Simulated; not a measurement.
# Ga2Al3 at 10 levels of theory: results, times and hardware

Ga2Al3 has 5 atoms, and is taken here with a charge of +1 and with spin multiplicity 1. A run at the CCSD(T)/def2-TZVPP level (222 basis functions) finished in 2.1 min, on 4 threads of an Arm Neoverse V2, building on an earlier run.

Neighbour distances: Ga–Al 2.40 to 2.77 Å, Al–Al 2.55 Å. Single points, computed with an electronic-structure code. Hardware for each run: 4 threads of an Arm Neoverse V2.

| Method | Basis | Energy (hartree) | Correlation energy (hartree) | HOMO–LUMO gap (eV) | Wall time | Notes |
| --- | --- | --- | --- | --- | --- | --- |
| PBE-D4 | def2-TZVP (207 functions) | −4575.80668 | – | 0.59 | 3.2 s | no search from other starts; started from an earlier run; also forces |
| revPBE-D4 | def2-TZVP (207 functions) | −4576.35808 | – | 0.59 | 2.3 s | no search from other starts; started from an earlier run |
| r²SCAN-D4 | def2-TZVP (207 functions) | −4576.65591 | – | 0.71 | 8.0 s | no search from other starts; started from an earlier run |
| HF | def2-TZVP (207 functions) | −4571.95818 | – | 5.04 | 12 s | no search from other starts; started from an earlier run |
| CAM-B3LYP-D4 | def2-TZVP (207 functions) | −4576.96633 | – | 3.30 | 12 s | no search from other starts; started from an earlier run |
| PBE0-D4 | def2-TZVP (207 functions) | −4575.91935 | – | 1.68 | 7.0 s | no search from other starts; started from an earlier run |
| ωB97M-V | cc-pVTZ (188 functions) | −4576.56794 | – | – | 26 s | also forces |
| MP2 | def2-TZVP (207 functions) | −4572.62377 | −0.66554 | – | 8.5 s | 33 frozen orbitals; no search from other starts; started from an earlier run |
| RPA@PBE | def2-TZVP (207 functions) | −4572.89761 | −1.02352 | – | 17 s | 33 frozen orbitals; no search from other starts; started from an earlier run |
| CCSD(T) | def2-TZVPP (222 functions) | −4572.66348 | −0.70504 | – | 2.1 min | 33 frozen orbitals; no search from other starts; started from an earlier run |

No ratio to PBE-D4/def2-TZVP is drawn for the higher levels, since the runs differ in settings.

The CCSD(T)/def2-TZVPP run was launched with `dft run in.yaml --threads 4 --pin off --events-out ev --progress --plain --max-ram 4787MiB`.

Each time is the wall time of a single run on a host shared with other jobs, which makes it rough. The times of the program are those of a development build of December 2026. Unless noted, its times include a search for a lower state from other starts. The results hold for the settings shown, and need not be converged.
